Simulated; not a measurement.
C5H3ClN2 at 3 levels of theory: results, times and hardware

C5H3ClN2 (SMILES C#Cc1nc[nH]c1Cl) has 11 atoms, and is taken here as neutral and with spin multiplicity 1. A run at the CCSD(T)/def2-SVP level (131 basis functions) finished in 12 s, on 2 threads of an Intel Xeon 6975P-C (Granite Rapids).

Neighbour distances include: C–Cl 1.71 Å, C–N 1.31 to 1.38 Å, C–C 1.21 to 1.42 Å, N–H 1.01 Å. Single points, computed with an electronic-structure code. Hardware for each run: 2 threads of an Intel Xeon 6975P-C (Granite Rapids).

Method   Basis                       Energy (hartree)  Correlation energy (hartree)  Wall time  Notes
MP2      def2-TZVPP (301 functions)  −760.87709        −1.35431                      12 s       12 frozen orbitals
CCSD(T)  def2-SVP (131 functions)    −760.19984        −1.17357                      12 s       12 frozen orbitals

No ratio is drawn from the two times, since the runs differ in settings.

Another geometry was used too. Neighbour distances include: C–Cl 1.71 Å, C–N 1.30 to 1.37 Å, C–C 1.20 to 1.41 Å, N–H 1.01 Å. Single point, run with an electronic-structure code. Settings: def2-SVP (131 functions); no search from other starts. r²SCAN-D4 took 1.6 s on 2 threads of an Intel Xeon 6975P-C (Granite Rapids). Result: energy −761.39664 hartree, HOMO–LUMO gap 4.67 eV.

The CCSD(T)/def2-SVP run was launched with:
    dft run input.yaml --threads 2 --pin off --max-ram 5220MiB --events-out events.jsonl --progress --plain --runs-dir runs

Each time is the wall time of a single run on a shared host, where other jobs can slow it. The program was a development build of December 2026, and later builds may differ in speed. Unless noted, its times include a search for a lower state from other starts. The results hold for the settings shown, and need not be converged.
